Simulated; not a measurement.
# How long does PBE0 take for Mg2Zn?

Mg2Zn has 3 atoms, and is taken here as neutral and with spin multiplicity 3, which need not be its ground state. A run at the PBE0/def2-TZVPD level (121 basis functions) took 3.0 s, on 4 threads of an Arm Neoverse V2. Every run below took under ten seconds.

Neighbour distances: Mg–Zn 2.87 Å, Mg–Mg 3.06 Å. Single points, computed with an electronic-structure code. Settings: def2-TZVPD (121 functions); unrestricted; no search from other starts. Hardware for each run: 4 threads of an Arm Neoverse V2.
- PBE (started from an earlier run): 1.9 s; energy −2178.98274 hartree
- r²SCAN (started from an earlier run): 5.5 s; energy −2179.41984 hartree
- PBE0: 3.0 s; energy −2179.02970 hartree

No ratio to PBE is drawn for r²SCAN or PBE0, because of different settings or a start from an earlier run.

The PBE0 run was launched with `dft run in.yaml --threads 4 --pin off --events-out ev --progress --plain --max-ram 3916MiB`.

Each time is the wall time of a single run on a shared host, where other jobs can slow it. The program was a development build of December 2026, and later builds may differ in speed. Results belong to these settings; their convergence is not shown here.
